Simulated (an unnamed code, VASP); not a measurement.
# ZrPbI6 at 2 levels of theory: results, times and hardware

The system is a crystal of composition ZrPbI6. A relaxation of cell and atoms at the r²SCAN+rVV10 level (8 atoms, 4×4×4 k mesh) needed 1.8 h in VASP, with 1 MPI rank on an Intel Xeon.

Starting cell: 8 atoms, space group Fm-3m, edges of 8.470 Å, angles of 60°, 53.70 Å³ per atom. Relaxation of cell and atoms, run with VASP 6.6.1. Settings: plane waves to 600 eV with PAW (I, Pb_d, Zr_sv); a 4×4×4 k mesh; no spin polarisation. r²SCAN+rVV10 took 1.8 h with 1 MPI rank on an Intel Xeon. Result: relaxed volume 54.79 Å³/atom, gap 1.87 eV.

The time of r²SCAN+rVV10 includes a first step with PBE, which took 2.5 min.

Starting cell: 8 atoms, space group Fm-3m, edges of 8.003 Å, angles of 60°, 45.31 Å³ per atom. Relaxation of cell and atoms, run with the unnamed code. Settings: plane waves to 420 eV with PAW; a 4×4×4 k mesh; no spin polarisation; PBEsol. Result: relaxed volume 53.70 Å³/atom, gap 1.54 eV.

Each step of the r²SCAN+rVV10 run was launched with `mpirun -np 1 vasp_std > vasp.out`.

Times are wall-clock times, each measured once on a shared host, where other jobs can slow it. Gaps are read on the k mesh, which can miss the band edges. The results hold for the settings shown, and need not be converged.
